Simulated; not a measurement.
# What PBE and CAM-B3LYP cost for WH7O2F

WH7O2F has 11 atoms, and is taken here as neutral and with spin multiplicity 1. A geometry optimisation at the CAM-B3LYP/def2-SVP level (109 basis functions) finished in 20 s, on 4 threads of an Intel Xeon at 2.6 GHz (Ice Lake). Every run below took under five minutes.

Neighbour distances at the start: W–F 1.88 Å, W–O 1.87 Å, W–H 1.66 to 1.69 Å, O–H 0.97 to 0.99 Å. No bond of normal length joins WH5OF and H2O, which come within 2.12 Å. Geometry optimisation, run with an electronic-structure code. Settings: def2-SVP (109 functions); core potential. CAM-B3LYP took 20 s on 4 threads of an Intel Xeon at 2.6 GHz (Ice Lake). Result: energy −321.29140 hartree, dipole 4.81 D.

Neighbour distances at the start: W–F 1.90 Å, W–O 1.89 Å, W–H 1.66 to 1.72 Å, O–H 0.97 to 0.99 Å. No bond of normal length joins WH5OF and H2O, which come within 1.73 Å. Geometry optimisation, run with an electronic-structure code. Settings: def2-SVP (109 functions); core potential. PBE took 1.7 min on 2 threads of an Arm Neoverse V1. Result: energy −321.17802 hartree, dipole 1.35 D.

The CAM-B3LYP run was launched with `dft run input.yaml --threads 4 --pin off --max-ram 5120MiB --backend cpu --events-out ev --progress --plain --runs-dir out`.

Each time is the wall time of a single run on a shared host, where other jobs can slow it. The program was a development build of December 2026, and later builds may differ in speed. Unless noted, its times include a search for a lower state from other starts. The results hold for the settings shown, and need not be converged.
